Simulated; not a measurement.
CH4NaSi: results and run times by method

CH4NaSi has 7 atoms, and is taken here with a charge of −1 and with spin multiplicity 1. A geometry optimisation at the PBE0-D4/def2-TZVPD level (151 basis functions) needed 30 s, on 2 threads of an Intel Xeon Platinum 8488C (Sapphire Rapids).

Neighbour distances at the start: Si–C 1.83 Å, Na–C 2.31 Å, Si–H 1.53 to 1.55 Å, C–H 1.12 Å. Geometry optimisation, run with an electronic-structure code. Settings: def2-TZVPD (151 functions). PBE0-D4 took 30 s on 2 threads of an Intel Xeon Platinum 8488C (Sapphire Rapids). Result: energy −491.96450 hartree.

Neighbour distances at the start: Si–C 1.95 Å, Na–C 2.41 Å, Si–H 1.42 Å, C–H 1.06 Å. Geometry optimisation, computed with an electronic-structure code. Settings: def2-SVPD (94 functions). PBE-D4 took 13 s on 2 threads of an Intel Xeon Platinum 8488C (Sapphire Rapids). Result: energy −491.72265 hartree.

The PBE0-D4/def2-TZVPD run was launched with:
    dft run in.yaml --threads 2 --pin off --events-out ev --progress --plain --max-ram 4352MiB

Each time is the wall time of a single run on a host shared with other jobs, which makes it rough. The program was a development build of December 2026, and later builds may differ in speed. Unless noted, its times include a search for a lower state from other starts. Results belong to these settings; their convergence is not shown here.
